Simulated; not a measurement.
# CH3BOS: results and run times by method

CH3BOS has 7 atoms, and is taken here with a charge of −1 and with spin multiplicity 2. A run at the B3LYP5/ANO-RCC-VTZP level (166 basis functions) needed 24 s, on 2 threads of an Arm Neoverse V1. Every run below took under a minute.

Neighbour distances include: C–S 1.76 Å, C–O 1.52 Å, B–O 1.32 Å, B–C 1.51 Å. Single point with forces, computed with an electronic-structure code. Settings: ANO-RCC-VTZP (166 functions); restricted open-shell. B3LYP5 took 24 s on 2 threads of an Arm Neoverse V1. Result: energy −539.25932 hartree.

Another geometry was used too. Neighbour distances include: C–S 1.97 Å, C–O 1.70 Å, B–O 1.48 Å, B–C 1.69 Å. The geometry need not be a minimum. Single point with forces, computed with an electronic-structure code. Settings: cc-pVDZ (75 functions); unrestricted. ωB97X took 9.5 s on 2 threads of an Arm Neoverse V1. Result: energy −538.01793 hartree.

The B3LYP5/ANO-RCC-VTZP run was launched with `dft run in.yaml --threads 2 --pin off --events-out ev --progress --plain --max-ram 4352MiB`.

Times are wall-clock times, each measured once on a host shared with other jobs, which makes it rough. The times of the program are those of a development build of December 2026. Unless noted, its times include a search for a lower state from other starts. Results belong to these settings; their convergence is not shown here.
